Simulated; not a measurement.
# CH3AlFIO at 11 levels of theory: results, times and hardware

CH3AlFIO has 8 atoms, and is taken here as neutral and with spin multiplicity 1. A run at the CCSD(T)/def2-TZVPP level (227 basis functions) finished in 2.9 min, on 4 threads of an Arm Neoverse V1. Every run below took under five minutes.

Neighbour distances include: Al–I 2.57 Å, Al–C 2.08 Å, C–F 1.31 Å, C–O 1.28 Å. Single points, run with an electronic-structure code. Settings: core potential. Hardware for each run: 4 threads of an Arm Neoverse V1.

| Method | Basis | Energy (hartree) | Correlation energy (hartree) | HOMO–LUMO gap (eV) | Dipole (D) | Wall time | Notes |
| --- | --- | --- | --- | --- | --- | --- | --- |
| LDA | def2-TZVPP (227 functions) | −752.22270 | – | 2.15 | – | 1.2 s |  |
| revPBE-D4 | def2-TZVPP (227 functions) | −755.16122 | – | 2.32 | – | 1.9 s |  |
| B97M-V | def2-TZVPP (227 functions) | −755.09785 | – | 2.77 | – | 8.0 s |  |
| r²SCAN-D4 | def2-TZVPP (227 functions) | −755.21737 | – | 2.69 | 5.27 | 4.6 s | also forces |
| HSE06-D4 | def2-TZVPP (227 functions) | −754.88877 | – | 3.51 | – | 3.2 s |  |
| PBE0-D4 | def2-TZVPP (227 functions) | −754.90586 | – | 4.27 | – | 2.7 s |  |
| ωB97X-V | def2-TZVPP (227 functions) | −755.10125 | – | 8.68 | – | 7.5 s |  |
| PBE-QIDH | def2-TZVPP (227 functions) | −754.62847 | – | – | – | 5.5 s | 12 frozen orbitals |
| MP2 | def2-QZVPP (413 functions) | −754.07232 | −1.44321 | – | – | 16 s | 12 frozen orbitals |
| RPA@PBE | def2-TZVPP (227 functions) | −754.30269 | −1.76561 | – | – | 5.5 s | 12 frozen orbitals |
| CCSD(T) | def2-TZVPP (227 functions) | −753.85405 | −1.24262 | – | – | 2.9 min | 12 frozen orbitals |

With matching settings and hardware, PBE-QIDH/def2-TZVPP took about 4.6 times as long as LDA/def2-TZVPP, RPA@PBE/def2-TZVPP about 4.6 times and CCSD(T)/def2-TZVPP about 150 times. No ratio to LDA/def2-TZVPP is drawn for r²SCAN-D4/def2-TZVPP or MP2/def2-QZVPP, since the runs differ in settings.

The CCSD(T)/def2-TZVPP run was launched with `dft run in.yaml --threads 4 --pin off --events-out ev --progress --plain --max-ram 10444MiB`.

Each time is the wall time of a single run on a shared host, where other jobs can slow it. The program was a development build of December 2026, and later builds may differ in speed. Unless noted, its times include a search for a lower state from other starts. The results hold for the settings shown, and need not be converged.
